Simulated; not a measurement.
# Timings for GaH2S2F: HF and r²SCAN

GaH2S2F (SMILES [F][GaH][S]S) has 6 atoms, and is taken here as neutral and with spin multiplicity 1. A run at the r²SCAN-D4/def2-SVP level (92 basis functions) finished in 1.4 s, on 2 threads of an Arm Neoverse V2. Every run below took under ten seconds.

Neighbour distances include: Ga–S 2.28 Å, Ga–F 1.75 Å, S–S 2.06 Å, Ga–H 1.56 Å. Single points, run with an electronic-structure code. Hardware for each run: 2 threads of an Arm Neoverse V2.
- r²SCAN-D4 (def2-SVP, 92 functions; no search from other starts): 1.4 s; energy −2821.67216 hartree, HOMO–LUMO gap 4.14 eV
- HF (STO-3G, 43 functions): 0.18 s; energy −2786.45037 hartree

No cost ratio is given, since the runs differ in settings.

The r²SCAN-D4/def2-SVP run was launched with `dft run input.yaml --threads 2 --pin off --max-ram 5220MiB --events-out events.jsonl --progress --plain --runs-dir runs`.

Times are wall-clock times, each measured once on a host shared with other jobs, which makes it rough. The times of the program are those of a development build of December 2026. Unless noted, its times include a search for a lower state from other starts. The results hold for the settings shown, and need not be converged.
